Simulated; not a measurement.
Timings for Cd4: PBE, RPA@PBE and more

Cd4 has 4 atoms, and is taken here with a charge of +1 and with spin multiplicity 2. A run at the RPA@PBE/def2-TZVP level (160 basis functions) needed 10 s, on 4 threads of an Arm Neoverse V1, building on an earlier run. Every run below took under a minute.

Neighbour distances: Cd–Cd 2.95 Å. Single points, run with an electronic-structure code. Settings: def2-TZVP (160 functions); unrestricted; no search from other starts; core potential; started from an earlier run. Each run used 4 threads of an Arm Neoverse V1.

Method   Energy (hartree)  Correlation energy (hartree)  Wall time  Notes
PBE      −670.93405        –                             3.8 s
revPBE   −671.12872        –                             3.7 s
B97M-V   −670.89462        –                             16 s
r²SCAN   −671.12982        –                             11 s       also forces
LC-ωPBE  −670.92891        –                             5.5 s
PBE0     −670.88125        –                             7.5 s
ωB97X-V  −670.76220        –                             21 s
MP2      −669.29745        −1.96983                      5.5 s      no frozen orbitals
RPA@PBE  −669.81248        −2.56060                      10 s       no frozen orbitals

No ratio to PBE is drawn for the higher levels, because of different settings or a start from an earlier run. ⟨S²⟩ of the unrestricted determinant reaches 1.02, against 0.75 for a pure spin state.

The RPA@PBE run was launched with:
    dft run in.yaml --threads 4 --pin off --events-out ev --progress --plain --max-ram 3916MiB

Each time is the wall time of a single run on a host shared with other jobs, which makes it rough. The program was a development build of December 2026, and later builds may differ in speed. Results belong to these settings; their convergence is not shown here.
